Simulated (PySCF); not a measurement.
# How long does PBE0 take for C2H12GaNOSi?

C2H12GaNOSi (SMILES CC[SiH2][O][GaH2-][NH3+]) has 18 atoms, and is taken here as neutral and with spin multiplicity 1. A TDDFT calculation at the PBE0/def2-SVPD level (241 basis functions) needed 57 s in PySCF, on 1 thread of an Arm Neoverse V2. Every run below took under a minute.

Neighbour distances include: Ga–O 1.77 Å, Ga–N 2.19 Å, Si–O 1.61 Å, Si–C 1.92 Å. NMR calculation with field gradients, computed with PySCF 2.14.0 (with in-house routines). Settings: 6-31G (100 functions); density fitting. ωB97X took 19 s on 1 thread of an Arm Neoverse V1. Result: mean C shielding 193.4 ppm, mean H shielding 30.56 ppm, HOMO–LUMO gap 11.32 eV.

Neighbour distances include: Ga–O 1.77 Å, Ga–N 2.19 Å, Si–O 1.61 Å, Si–C 1.92 Å. TDDFT calculation with polarisability and fields on a grid, computed with PySCF 2.14.0 (with in-house routines). Settings: def2-SVPD (241 functions); density fitting. PBE0 (6 singlets and 2 triplets) took 57 s on 1 thread of an Arm Neoverse V2. Result: lowest singlet excitation 5.69 eV, HOMO–LUMO gap 6.68 eV.

Each time is the wall time of a single run on a shared host, where other jobs can slow it. Results belong to these settings; their convergence is not shown here.
